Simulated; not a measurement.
# How long does CCSD(T) take for C3H10BN?

C3H10BN (SMILES CCB(C)N) has 15 atoms, and is taken here as neutral and with spin multiplicity 1. A run at the CCSD(T)/def2-TZVPP level (295 basis functions) finished in 14 min, on 4 threads of an Arm Neoverse V1.

Neighbour distances include: C–C 1.53 Å, B–N 1.40 Å, B–C 1.58 Å, N–H 1.01 Å. Single points, computed with an electronic-structure code. Hardware for each run: 4 threads of an Arm Neoverse V1.

| Method | Basis | Energy (hartree) | Correlation energy (hartree) | HOMO–LUMO gap (eV) | Dipole (D) | Wall time | Notes |
| --- | --- | --- | --- | --- | --- | --- | --- |
| LDA | def2-TZVPP (295 functions) | −198.19232 | – | 6.58 | – | 1.7 s |  |
| BLYP-D4 | def2-TZVPP (295 functions) | −199.99175 | – | 6.60 | – | 2.6 s |  |
| B97M-V | def2-TZVPP (295 functions) | −200.09038 | – | 7.21 | – | 11 s |  |
| r²SCAN-D4 | def2-TZVPP (295 functions) | −199.95880 | – | 7.43 | 1.33 | 5.5 s | also forces |
| HSE06-D4 | def2-TZVPP (295 functions) | −199.82675 | – | 8.10 | – | 3.6 s |  |
| LC-ωPBE | def2-TZVPP (295 functions) | −199.95940 | – | 13.63 | – | 3.1 s |  |
| PBE0-D4 | def2-TZVPP (295 functions) | −199.84014 | – | 8.87 | – | 3.3 s |  |
| B2PLYP | def2-TZVPP (295 functions) | −199.89380 | – | – | – | 7.0 s | 5 frozen orbitals |
| MP2 | def2-QZVPP (585 functions) | −199.61690 | −0.90511 | – | – | 35 s | 5 frozen orbitals |
| RPA@PBE | def2-TZVPP (295 functions) | −200.09158 | −1.43447 | – | – | 7.0 s | 5 frozen orbitals |
| CCSD(T) | def2-TZVPP (295 functions) | −199.64038 | −0.93824 | – | – | 14 min | 5 frozen orbitals |

At the same numerical settings on the same kind of machine, B2PLYP/def2-TZVPP took about 4.2 times as long as LDA/def2-TZVPP, RPA@PBE/def2-TZVPP about 4.2 times and CCSD(T)/def2-TZVPP about 500 times. No ratio to LDA/def2-TZVPP is drawn for r²SCAN-D4/def2-TZVPP or MP2/def2-QZVPP, since the runs differ in settings.

The CCSD(T)/def2-TZVPP run was launched with `dft run in.yaml --threads 4 --pin off --events-out ev --progress --plain --max-ram 10444MiB`.

Each time is the wall time of a single run on a shared host, where other jobs can slow it. The times of the program are those of a development build of December 2026. Unless noted, its times include a search for a lower state from other starts. The results hold for the settings shown, and need not be converged.
